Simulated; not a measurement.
# C5H11FGeO2 at 11 levels of theory: results, times and hardware

C5H11FGeO2 (SMILES C=C[CH2][Ge]([F])([O]C)[O]C) has 20 atoms, and is taken here as neutral and with spin multiplicity 1. A run at the CCSD(T)/def2-TZVPP level (450 basis functions) needed 44 s, on one NVIDIA H100 GPU and 5 threads of an AMD EPYC 7R13 (Zen 3). Every run below took under a minute.

Neighbour distances include: Ge–F 1.74 Å, Ge–O 1.75 to 1.76 Å, Ge–C 1.94 Å, C–O 1.41 to 1.42 Å. Single points, computed with an electronic-structure code. Each one ran with one NVIDIA H100 GPU and 5 threads of an AMD EPYC 7R13 (Zen 3).

| Method | Basis | Energy (hartree) | Correlation energy (hartree) | HOMO–LUMO gap (eV) | Dipole (D) | Wall time | Notes |
| --- | --- | --- | --- | --- | --- | --- | --- |
| LDA | def2-TZVPP (450 functions) | −2517.96917 | – | 5.01 | – | 8.5 s |  |
| revPBE-D4 | def2-TZVPP (450 functions) | −2524.42811 | – | 5.15 | – | 7.5 s |  |
| B97M-V | def2-TZVPP (450 functions) | −2524.22776 | – | 5.65 | – | 9.5 s |  |
| r²SCAN-D4 | def2-TZVPP (450 functions) | −2524.45196 | – | 5.57 | 1.48 | 9.1 s | also forces |
| HSE06-D4 | def2-TZVPP (450 functions) | −2523.91986 | – | 6.51 | – | 12 s |  |
| PBE0-D4 | def2-TZVPP (450 functions) | −2523.94278 | – | 7.29 | – | 8.5 s |  |
| r²SCANh-D4 | def2-TZVPP (450 functions) | −2524.42139 | – | 6.37 | – | 9.0 s |  |
| B2PLYP | def2-TZVPP (450 functions) | −2523.99353 | – | – | – | 13 s | 17 frozen orbitals |
| MP2 | def2-QZVPP (875 functions) | −2522.78596 | −2.19445 | – | – | 21 s | 17 frozen orbitals |
| RPA@PBE | def2-TZVPP (450 functions) | −2523.28131 | −2.87286 | – | – | 15 s | 17 frozen orbitals |
| CCSD(T) | def2-TZVPP (450 functions) | −2522.46517 | −1.93670 | – | – | 44 s | 17 frozen orbitals |

No ratio to LDA/def2-TZVPP is drawn for the higher levels, because of different settings or a GPU on a shared host. A busy host probably lengthened several of these runs.

The CCSD(T)/def2-TZVPP run was launched with `dft run in.yaml --threads 5 --pin off --events-out ev --progress --plain --max-ram 66560MiB --backend cuda --devices 0, --max-vram 37GiB`.

Times are wall-clock times, each measured once on a shared host, where other jobs can slow it. Other jobs may have used the GPU too. The program was a development build of December 2026, and later builds may differ in speed. Unless noted, its times include a search for a lower state from other starts. The results hold for the settings shown, and need not be converged.
